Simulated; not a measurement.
Timings for InNH4S: PBE, CCSD(T) and more

InNH4S has 7 atoms, and is taken here as neutral and with spin multiplicity 1. A run at the CCSD(T)/def2-TZVPP level (179 basis functions) needed 48 s, on 2 threads of an Arm Neoverse V2.

Neighbour distances include: In–S 2.39 Å, In–N 2.01 Å, In–H 1.70 Å, S–H 1.34 Å. Single points, computed with an electronic-structure code. Settings: def2-TZVPP (179 functions); core potential. Hardware for each run: 2 threads of an Arm Neoverse V2.

Method     Energy (hartree)  Correlation energy (hartree)  HOMO–LUMO gap (eV)  Wall time  Notes
PBE-D4     −645.31941        –                             –                   1.6 s
r²SCAN-D4  −645.56937        –                             –                   3.6 s
B3LYP-D4   −645.65260        –                             –                   2.2 s
PBE0-D4    −645.35454        –                             6.08                2.2 s
ωB97M-V    −645.45293        –                             –                   7.5 s
CCSD(T)    −644.32902        −0.73820                      –                   48 s       10 frozen orbitals

With matching settings and hardware, r²SCAN-D4 took about 2.3 times as long as PBE-D4, ωB97M-V about 4.7 times and CCSD(T) about 30 times.

The CCSD(T) run was launched with:
    dft run in.yaml --threads 2 --pin off --events-out ev --progress --plain --max-ram 4352MiB

Times are wall-clock times, each measured once on a host shared with other jobs, which makes it rough. The program was a development build of December 2026, and later builds may differ in speed. Unless noted, its times include a search for a lower state from other starts. The results hold for the settings shown, and need not be converged.
